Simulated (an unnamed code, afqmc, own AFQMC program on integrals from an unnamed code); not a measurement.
C3H10GaN: results and run times by method

C3H10GaN has 15 atoms, and is taken here as neutral and with spin multiplicity 1. A run at the CCSD(T)/def2-TZVPP level (312 basis functions) needed 3.5 s in the unnamed code, on one NVIDIA H100 GPU and 1 thread of an AMD EPYC 7R13 (Zen 3).

Neighbour distances include: Ga–N 1.82 Å, Ga–C 1.97 to 1.98 Å, C–C 1.53 Å, N–H 1.01 Å. Single points, run with the unnamed code. Each run used one NVIDIA H100 GPU and 1 thread of an AMD EPYC 7R13 (Zen 3).

Method   Basis                       Energy (hartree)  Correlation energy (hartree)  Wall time  Notes
PBE      def2-TZVP (232 functions)   −2099.50168       –                             1.8 s      unrestricted
r²SCAN   def2-TZVP (232 functions)   −2099.91895       –                             2.5 s      unrestricted
HF       def2-SVP (138 functions)    −2096.77016       –                             1.3 s      unrestricted
B3LYP    def2-TZVP (232 functions)   −2100.09951       –                             1.7 s      unrestricted
PBE0     def2-TZVP (232 functions)   −2099.56959       –                             2.1 s      unrestricted
ωB97M-V  def2-TZVP (232 functions)   −2099.83092       –                             3.8 s      unrestricted
B2PLYP   def2-TZVP (232 functions)   −2099.45139       –                             2.1 s      18 frozen orbitals; unrestricted
MP2      def2-QZVPP (617 functions)  −2098.15209       −0.88700                      7.0 s      18 frozen orbitals
CCSD(T)  def2-TZVPP (312 functions)  −2098.13553       −0.91924                      3.5 s      18 frozen orbitals

No ratio to PBE/def2-TZVP is drawn for the higher levels, because of different settings or searches for a lower state.

The geometry is the same as above. Single point, computed with afqmc (an in-house AFQMC program). Settings: def2-SVP (138 functions); 30 correlated electrons; integrals made beforehand; AFQMC/CISD (phaseless, with the CISD trial state; statistical error 0.43 millihartree) on one NVIDIA H100 GPU and 2 threads of an AMD EPYC 7R13 (Zen 3). Result: energy −2097.53606 hartree.

The CCSD(T)/def2-TZVPP run was launched with:
    dft run in.yaml --threads 1 --pin off --events-out ev --progress --plain --max-ram 16896MiB --backend cuda --devices 0, --max-vram 18GiB

Each time is the wall time of a single run on a host shared with other jobs, which makes it rough. Other jobs may have used the GPU too. The times of the unnamed code are those of a development build of December 2026. Unless noted, its times include a search for a lower state from other starts. Results belong to these settings; their convergence is not shown here.
